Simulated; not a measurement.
# C2H6Cr: results and run times by method

C2H6Cr has 9 atoms, and is taken here as neutral and with spin multiplicity 1. A run at the RPA@PBE/def2-TZVP level (143 basis functions) finished in 11 s, on 2 threads of an Intel Xeon 6975P-C (Granite Rapids), building on an earlier run.

Neighbour distances: Cr–C 1.85 Å, Cr–H 1.89 Å, C–H 1.09 to 1.17 Å. Single points, run with an electronic-structure code. Settings: def2-TZVP (143 functions); no search from other starts; started from an earlier run. Each run used 2 threads of an Intel Xeon 6975P-C (Granite Rapids).

| Method | Energy (hartree) | Correlation energy (hartree) | HOMO–LUMO gap (eV) | Wall time | Notes |
| --- | --- | --- | --- | --- | --- |
| PBE-D4 | −1123.83834 | – | 0.23 | 1.7 s |  |
| revPBE-D4 | −1124.07449 | – | 0.32 | 2.0 s |  |
| B97M-V | −1123.92129 | – | 1.55 | 17 s |  |
| r²SCAN-D4 | −1124.08883 | – | 1.02 | 3.2 s |  |
| HF | −1122.33072 | – | 10.15 | 3.1 s |  |
| HSE06-D4 | −1123.82690 | – | 3.11 | 5.5 s |  |
| PBE0-D4 | −1123.84025 | – | 3.91 | 4.8 s |  |
| ωB97M-V | −1124.03791 | – | 8.33 | 21 s |  |
| PBE-QIDH | −1123.65407 | – | – | 4.8 s | 7 frozen orbitals |
| RPA@PBE | −1123.56595 | −1.35208 | – | 11 s | 7 frozen orbitals |

No ratio to PBE-D4 is drawn for the higher levels, because of a start from an earlier run.

The RPA@PBE run was launched with `dft run in.yaml --threads 2 --pin off --events-out ev --progress --plain --max-ram 4352MiB`.

Each time is the wall time of a single run on a host shared with other jobs, which makes it rough. The times of the program are those of a development build of December 2026. The results hold for the settings shown, and need not be converged.
